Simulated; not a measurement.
# CH2AlF2Li: results and run times by method

CH2AlF2Li has 7 atoms, and is taken here as neutral and with spin multiplicity 1. A run at the r²SCAN-D4/def2-SVP level (79 basis functions) finished in 1.2 s, on 2 threads of an Arm Neoverse V2. Every run below took under ten seconds.

Neighbour distances include: Al–F 1.67 Å, Al–C 1.90 Å, Li–Al 2.86 Å, C–F 1.57 Å. No bond of normal length joins CAlF2Li, H and H, which come within 0.83 Å. Single points, run with an electronic-structure code. Each run used 2 threads of an Arm Neoverse V2.

| Method | Basis | Energy (hartree) | Wall time | Notes |
| --- | --- | --- | --- | --- |
| r²SCAN-D4 | def2-SVP (79 functions) | −488.44250 | 1.2 s | no search from other starts |
| HF | STO-3G (31 functions) | −480.82420 | 0.12 s |  |

No ratio is drawn from the two times, since the runs differ in settings.

The r²SCAN-D4/def2-SVP run was launched with `dft run input.yaml --threads 2 --pin off --max-ram 4350MiB --events-out events.jsonl --progress --plain --runs-dir runs`.

Each time is the wall time of a single run on a shared host, where other jobs can slow it. The program was a development build of December 2026, and later builds may differ in speed. Unless noted, its times include a search for a lower state from other starts. Results belong to these settings; their convergence is not shown here.
